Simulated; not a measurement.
# How long does HSE06 take for CH7B2GaO?

CH7B2GaO (SMILES [BH2][Ga]([CH3])[BH]O) has 12 atoms, and is taken here as neutral and with spin multiplicity 3, which need not be its ground state. A run at the HSE06-D3(BJ)/6-31G level (77 basis functions) needed 12 s, on 4 threads of an Intel Xeon Platinum 8488C (Sapphire Rapids). Every run below took under a minute.

Neighbour distances include: Ga–C 2.00 Å, Ga–B 2.06 to 2.15 Å, B–O 1.35 Å, O–H 0.96 Å. Single points, computed with an electronic-structure code. Settings: 6-31G (77 functions); unrestricted. Hardware for each run: 4 threads of an Intel Xeon Platinum 8488C (Sapphire Rapids).
- HSE06-D3(BJ) (also forces): 12 s; energy −2091.12867 hartree, dipole 1.99 D
- PBE0-D3(BJ)-ATM: 5.5 s; energy −2091.13975 hartree

No ratio is drawn from the two times, since the runs differ in settings.

The HSE06-D3(BJ) run was launched with `dft run in.yaml --threads 4 --pin off --events-out ev --progress --plain --max-ram 10444MiB`.

Each time is the wall time of a single run on a host shared with other jobs, which makes it rough. The times of the program are those of a development build of December 2026. Unless noted, its times include a search for a lower state from other starts. Results belong to these settings; their convergence is not shown here.
